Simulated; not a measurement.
# Timings for C3H13NO2Si2: PBE and B3LYP

C3H13NO2Si2 has 21 atoms, and is taken here as neutral and with spin multiplicity 1. A geometry optimisation at the B3LYP-D4/STO-3G level (61 basis functions) finished in 3.9 min, on 1 thread of an AMD EPYC 7R13 (Zen 3). Every run below took under ten minutes.

Neighbour distances at the start include: Si–O 1.68 Å, Si–N 1.82 Å, C–O 1.42 Å, C–N 1.47 Å. Geometry optimisation, run with an electronic-structure code. Settings: STO-3G (61 functions). B3LYP-D4 took 3.9 min on 1 thread of an AMD EPYC 7R13 (Zen 3). Result: energy −895.49408 hartree, dipole 0.51 D.

Neighbour distances at the start include: Si–O 1.68 Å, Si–N 1.82 Å, C–O 1.42 Å, C–N 1.47 Å. Geometry optimisation, computed with an electronic-structure code. Settings: STO-3G (61 functions). PBE-D4 took 6.7 min on 1 thread of an Arm Neoverse N1. Result: energy −894.75276 hartree, dipole 0.94 D.

The B3LYP-D4 run was launched with `dft run input.yaml --threads 1 --pin off --max-ram 2048MiB --backend cpu --events-out ev --progress --plain --runs-dir out`.

Times are wall-clock times, each measured once on a shared host, where other jobs can slow it. The program was a development build of December 2026, and later builds may differ in speed. Unless noted, its times include a search for a lower state from other starts. The results hold for the settings shown, and need not be converged.
